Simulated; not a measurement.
# Co4O3 at 8 levels of theory: results, times and hardware

Co4O3 has 7 atoms, and is taken here as neutral and with spin multiplicity 1. A run at the MP2/def2-TZVP level (273 basis functions) needed 5.1 min, on 4 threads of an Arm Neoverse V2, building on an earlier run. Every run below took under ten minutes.

Neighbour distances: Co–Co 2.18 to 2.86 Å, Co–O 1.71 to 1.91 Å. Single points, computed with an electronic-structure code. Settings: no search from other starts. Hardware for each run: 4 threads of an Arm Neoverse V2.

| Method | Basis | Energy (hartree) | Correlation energy (hartree) | HOMO–LUMO gap (eV) | Dipole (D) | Wall time | Notes |
| --- | --- | --- | --- | --- | --- | --- | --- |
| BLYP-D4 | def2-TZVP (273 functions) | −5757.32417 | – | 0.10 | – | 9.5 s | started from an earlier run |
| PBE-D4 | def2-TZVP (273 functions) | −5755.85580 | – | 0.07 | 2.82 | 11 s | started from an earlier run; also forces |
| r²SCAN-D4 | def2-TZVP (273 functions) | −5756.74594 | – | 0.38 | – | 21 s | started from an earlier run |
| HF | STO-3G (87 functions) | −5686.40030 | – | 5.72 | – | 12 s |  |
| B3LYP-D4 | def2-TZVP (273 functions) | −5756.96079 | – | 2.25 | – | 33 s | started from an earlier run |
| PBE0-D4 | def2-TZVP (273 functions) | −5755.58387 | – | 2.75 | – | 40 s | started from an earlier run |
| B2PLYP | def2-TZVP (273 functions) | −5755.87423 | – | – | – | 47 s | 23 frozen orbitals; started from an earlier run |
| MP2 | def2-TZVP (273 functions) | −5752.87529 | −3.31343 | – | – | 5.1 min | 23 frozen orbitals; started from an earlier run |

No ratio to PBE-D4/def2-TZVP is drawn for the higher levels, since the runs differ in settings.

The MP2/def2-TZVP run was launched with `dft run in.yaml --threads 4 --pin off --events-out ev --progress --plain --max-ram 4787MiB`.

Times are wall-clock times, each measured once on a host shared with other jobs, which makes it rough. The times of the program are those of a development build of December 2026. The results hold for the settings shown, and need not be converged.
